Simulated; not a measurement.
# The cost of calculations on C3H7Cu

C3H7Cu has 11 atoms, and is taken here with a charge of +1 and with spin multiplicity 2. A run at the PBE0-D4/def2-TZVP level (180 basis functions) took 6.5 s, on 4 threads of an Arm Neoverse V1, building on an earlier run.

Neighbour distances: Cu–C 1.92 to 2.09 Å, C–C 1.38 Å, C–H 1.10 to 1.11 Å. Single points, computed with an electronic-structure code. Settings: def2-TZVP (180 functions); unrestricted; no search from other starts; started from an earlier run. Hardware for each run: 4 threads of an Arm Neoverse V1.
- PBE-D4: 3.4 s; energy −1758.37562 hartree
- r²SCAN-D4: 7.5 s; energy −1758.69729 hartree
- PBE0-D4: 6.5 s; energy −1758.38544 hartree

No ratio to PBE-D4 is drawn for r²SCAN-D4 or PBE0-D4, because of a start from an earlier run.

The PBE0-D4 run was launched with `dft run in.yaml --threads 4 --pin off --events-out ev --progress --plain --max-ram 3916MiB`.

Times are wall-clock times, each measured once on a host shared with other jobs, which makes it rough. The times of the program are those of a development build of December 2026. The results hold for the settings shown, and need not be converged.
